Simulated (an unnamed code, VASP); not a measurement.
# ScPd2Si2: results and run times by method

The system is a crystal of composition ScPd2Si2. A run at the HSE06 level (5 atoms, 3×3×3 k mesh) needed 13 min in VASP, with 1 MPI rank on an AMD EPYC 9R14 (Zen 4).

Starting cell: 5 atoms, space group I4/mmm, edges of 4.036, 4.036 and 5.520 Å, angles of 68.6°, 68.6° and 90°, 15.40 Å³ per atom. Relaxation of cell and atoms, run with the unnamed code. Settings: plane waves to 420 eV with PAW; a 5×5×5 k mesh; no spin polarisation; PBE. Result: relaxed volume 16.29 Å³/atom, no gap.

The cell is the same as at the start above. Single point with forces and stress, computed with VASP 6.6.1. Settings: plane waves to 400 eV with PAW (Pd, Sc_sv, Si); a 3×3×3 k mesh; no spin polarisation. HSE06 took 13 min with 1 MPI rank on an AMD EPYC 9R14 (Zen 4). Result: no gap, pressure 8.9 GPa, largest force 2.060 eV/Å.

The forces show that the atoms are well away from equilibrium. The time of HSE06 includes a first step with PBE, which took 14 s.

Each step of the HSE06 run was launched with `mpirun -np 1 vasp_std > vasp.out`.

Times are wall-clock times, each measured once on a shared host, where other jobs can slow it. The 3×3×3 mesh is coarse, and a denser one would cost more. Results belong to these settings; their convergence is not shown here.
